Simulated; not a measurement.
# How long does r²SCAN take for Ti3W?

The system is a crystal of composition Ti3W. A run at the r²SCAN level (4 atoms, 12×12×12 k mesh) needed 4.5 min, on 1 thread of an Intel Xeon at 2.5 GHz (Skylake/Cascade Lake).

Cell: 4 atoms, space group Fm-3m, edges of 4.548 Å, angles of 60°, 16.63 Å³ per atom. Single points with forces, stress, bands on a path, DOS, Bader charges, populations and fields on a grid, computed with an electronic-structure code. Settings: a 12×12×12 k mesh; spin-polarised. Each one ran with 1 thread of an Intel Xeon at 2.5 GHz (Skylake/Cascade Lake).

| Method | Basis | Gap (eV) | Pressure (GPa) | Net moment (μB) | Wall time | Notes |
| --- | --- | --- | --- | --- | --- | --- |
| PBE | PAW, 420 eV | none | 0.0 | 1.80 | 2.3 min | started from an earlier run |
| r²SCAN | PAW, 500 eV | none | −1.0 | 2.21 | 4.5 min |  |

No cost ratio is given, since the runs differ in settings.

The r²SCAN run was launched with `dft run input.yaml --threads 1 --pin off --max-ram 2560MiB --backend cpu --events-out ev --progress --plain --runs-dir out`.

Times are wall-clock times, each measured once on a host shared with other jobs, which makes it rough. The times of the program are those of a development build of December 2026. With spin, its times can include a search for a lower state. Some runs may not have reached the lowest state. Results belong to these settings; their convergence is not shown here.
